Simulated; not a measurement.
# What HF and r²SCAN cost for C2H5Mg

C2H5Mg has 8 atoms, and is taken here with a charge of −1 and with spin multiplicity 1. A run at the r²SCAN-D4/def2-SVPD level (101 basis functions) finished in 1.1 s, on 2 threads of an Arm Neoverse V2. Every run below took under ten seconds.

Neighbour distances: Mg–C 2.14 Å, C–C 1.21 Å, Mg–H 1.77 to 1.78 Å, C–H 1.07 Å. No bond of normal length joins C2H3Mg, H and H, which come within 0.81 Å. Single points, run with an electronic-structure code. Each one ran with 2 threads of an Arm Neoverse V2.

| Method | Basis | Energy (hartree) | Wall time | Notes |
| --- | --- | --- | --- | --- |
| r²SCAN-D4 | def2-SVPD (101 functions) | −278.99447 | 1.1 s | no search from other starts |
| HF | STO-3G (24 functions) | −274.49355 | 0.08 s |  |

No cost ratio is given, since the runs differ in settings.

The r²SCAN-D4/def2-SVPD run was launched with `dft run input.yaml --threads 2 --pin off --max-ram 4350MiB --events-out events.jsonl --progress --plain --runs-dir runs`.

Times are wall-clock times, each measured once on a host shared with other jobs, which makes it rough. The program was a development build of December 2026, and later builds may differ in speed. Unless noted, its times include a search for a lower state from other starts. Results belong to these settings; their convergence is not shown here.
